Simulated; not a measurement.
# In13Ga3N16: results and run times by method

The system is a periodic cell of composition In13Ga3N16. A run at the HSE06 level (96 atoms, 1×1×1 k mesh) took 69 s, on one NVIDIA GB300 GPU and 8 threads of an Arm Neoverse V2.

Cell: 96 atoms, space group P1, edges of 10.411, 12.020 and 11.218 Å, angles of 90°, 14.62 Å³ per atom. Single point with forces, populations and analysis of states, run with an electronic-structure code. Settings: plane waves to 420 eV with PAW; a 1×1×1 k mesh; no spin polarisation. HSE06 took 69 s on one NVIDIA GB300 GPU and 8 threads of an Arm Neoverse V2. Result: gap 1.07 eV, largest force 0.139 eV/Å.

Starting cell: 96 atoms, space group P1, edges of 10.409, 12.019 and 11.227 Å, angles of 90°, 14.63 Å³ per atom. Relaxation of the atoms and part of the cell, computed with an electronic-structure code. Further output: populations. Settings: plane waves to 420 eV with PAW; a 1×1×1 shifted k mesh; no spin polarisation; symmetry off. PBEsol took 14 s on one NVIDIA GB300 GPU and 8 threads of an Arm Neoverse V2. Result: relaxed volume 14.62 Å³/atom, gap 1.38 eV.

The HSE06 run was launched with `dft run in.yaml --threads 8 --pin off --max-ram 76000MiB --runs-dir r --events-out ev --progress --plain --backend cuda --devices 0,`.

Each time is the wall time of a single run on a host shared with other jobs, which makes it rough. Other jobs may have used the GPU too. The times of the program are those of a development build of December 2026. Gaps are read on the k mesh, which can miss the band edges. The results hold for the settings shown, and need not be converged.
